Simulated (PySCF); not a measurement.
# How long does B3LYP take for ErSF?

ErSF has 3 atoms, and is taken here as neutral and with spin multiplicity 1. A run at the B3LYP level (65 basis functions) took 1.7 s in PySCF, on 2 threads of an Arm Neoverse V1, building on an earlier run.

Neighbour distances: Er–S 2.31 Å, Er–F 1.98 Å. Single points with forces, computed with PySCF 2.14.0. Settings: Er lcecp-1-SVP with ECP57, S def2-SVP, F def2-SVP (65 functions); density fitting; 11 f electrons in the core, outside the multiplicity; started from an earlier run. Each one ran with 2 threads of an Arm Neoverse V1.

| Method | Energy (hartree) | HOMO–LUMO gap (eV) | Dipole (D) | Wall time |
| --- | --- | --- | --- | --- |
| revPBE | −536.11426 | 1.53 | 7.27 | 2.1 s |
| B3LYP | −536.21310 | 2.57 | 7.61 | 1.7 s |

No cost ratio is given, because of a start from an earlier run.

The B3LYP run was launched with `OMP_NUM_THREADS=2 python run.py`.

Times are wall-clock times, each measured once on a shared host, where other jobs can slow it. The results hold for the settings shown, and need not be converged.
